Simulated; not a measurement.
# How long does r²SCAN take for C3H3Mg?

C3H3Mg (SMILES C=[C]1[C][MgH-]1) has 7 atoms, and is taken here with a charge of −1 and with spin multiplicity 1. A run at the r²SCAN-D4/def2-SVPD level (105 basis functions) finished in 3.6 s, on 2 threads of an Intel Xeon at 2.5 GHz (Skylake/Cascade Lake). Every run below took under ten seconds.

Neighbour distances: Mg–C 2.04 to 2.62 Å, C–C 1.27 to 1.35 Å, Mg–H 2.13 Å, C–H 1.09 Å. Single points, run with an electronic-structure code. Hardware for each run: 2 threads of an Intel Xeon at 2.5 GHz (Skylake/Cascade Lake).

| Method | Basis | Energy (hartree) | HOMO–LUMO gap (eV) | Wall time | Notes |
| --- | --- | --- | --- | --- | --- |
| r²SCAN-D4 | def2-SVPD (105 functions) | −315.83302 | 0.90 | 3.6 s | no search from other starts |
| HF | STO-3G (27 functions) | −310.64156 | – | 0.40 s |  |

No ratio is drawn from the two times, since the runs differ in settings. The highest filled level lies above zero in at least one run, where the extra charge is then held only by the finite basis.

The r²SCAN-D4/def2-SVPD run was launched with `dft run input.yaml --threads 2 --pin off --max-ram 4350MiB --events-out events.jsonl --progress --plain --runs-dir runs`.

Each time is the wall time of a single run on a host shared with other jobs, which makes it rough. The times of the program are those of a development build of December 2026. Unless noted, its times include a search for a lower state from other starts. Results belong to these settings; their convergence is not shown here.
